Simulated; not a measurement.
# BGeN at 10 levels of theory: results, times and hardware

BGeN has 3 atoms, and is taken here with a charge of +1 and with spin multiplicity 4, which need not be its ground state. A run at the CCSDT(Q)/cc-pVTZ level (103 basis functions) took 49 s, on one NVIDIA H100 GPU and 2 threads of an AMD EPYC 7R13 (Zen 3).

Neighbour distances: Ge–N 1.68 Å, B–Ge 1.91 Å. Single points, computed with an electronic-structure code. Settings: cc-pVTZ (103 functions).

| Method | Energy (hartree) | Correlation energy (hartree) | Wall time | Hardware | Notes |
| --- | --- | --- | --- | --- | --- |
| PBE | −2155.63798 | – | 5.0 s | 1 × NVIDIA H100 + 2 threads, AMD EPYC 7R13 (Zen 3) | unrestricted |
| r²SCAN | −2156.00097 | – | 4.7 s | 1 × NVIDIA H100 + 2 threads, AMD EPYC 7R13 (Zen 3) | unrestricted |
| HF | −2154.03163 | – | 19 s | 1 thread, AMD EPYC 7R13 (Zen 3) | unrestricted |
| B3LYP | −2156.09028 | – | 4.5 s | 1 × NVIDIA H100 + 2 threads, AMD EPYC 7R13 (Zen 3) | unrestricted |
| PBE0 | −2155.68260 | – | 6.5 s | 1 × NVIDIA H100 + 2 threads, AMD EPYC 7R13 (Zen 3) | unrestricted |
| ωB97M-V | −2155.89469 | – | 8.5 s | 1 × NVIDIA H100 + 2 threads, AMD EPYC 7R13 (Zen 3) | unrestricted |
| B2PLYP | −2155.56254 | – | 10 s | 1 × NVIDIA H100 + 2 threads, AMD EPYC 7R13 (Zen 3) | 16 frozen orbitals; unrestricted |
| RPA@PBE | −2154.49912 | −0.55019 | 36 s | 1 × NVIDIA H100 + 2 threads, AMD EPYC 7R13 (Zen 3) | 16 frozen orbitals; unrestricted |
| CCSD(T) | −2154.33876 | −0.30710 | 29 s | 1 × NVIDIA H100 + 2 threads, AMD EPYC 7R13 (Zen 3) | 16 frozen orbitals; unrestricted |
| CCSDT(Q) | −2154.35224 | −0.35186 | 49 s | 1 × NVIDIA H100 + 2 threads, AMD EPYC 7R13 (Zen 3) | 16 frozen orbitals; restricted open-shell |

No ratio to PBE is drawn for the higher levels, because of different settings or searches for a lower state. ⟨S²⟩ of the unrestricted determinant reaches 4.47, against 3.75 for a pure spin state. The T1 diagnostic reaches 0.086, so coupled cluster is less dependable here than usual.

The CCSDT(Q) run was launched with `dft run in.yaml --threads 2 --pin off --events-out ev --progress --plain --max-ram 24576MiB --backend cuda --devices 0, --max-vram 18GiB`.

Times are wall-clock times, each measured once on a shared host, where other jobs can slow it. Other jobs may have used the GPU too. The program was a development build of December 2026, and later builds may differ in speed. Unless noted, its times include a search for a lower state from other starts. The results hold for the settings shown, and need not be converged.
